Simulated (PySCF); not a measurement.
# What OPBE and PBE0 cost for C6H6B2F2

C6H6B2F2 (SMILES Bc1ccc(B(F)F)cc1) has 16 atoms, and is taken here as neutral and with spin multiplicity 1. An NMR calculation at the PBE0/pcSseg-1 level (200 basis functions) needed 37 s in PySCF, on 1 thread of an Arm Neoverse V1. Every run below took under a minute.

Neighbour distances include: B–F 1.32 Å, C–C 1.38 to 1.40 Å, B–C 1.55 Å, C–H 1.08 Å. NMR calculations, computed with PySCF 2.14.0 (with in-house routines). Settings: pcSseg-1 (200 functions); density fitting. Each run used 1 thread of an Arm Neoverse V1.
- OPBE: 43 s; mean C shielding 50.7 ppm, mean H shielding 23.54 ppm, HOMO–LUMO gap 3.52 eV
- PBE0 (also field gradients and fields on a grid): 37 s; mean C shielding 41.7 ppm, mean H shielding 23.58 ppm, HOMO–LUMO gap 5.21 eV

No cost ratio is given, since the runs differ in settings.

Each time is the wall time of a single run on a shared host, where other jobs can slow it. The results hold for the settings shown, and need not be converged.
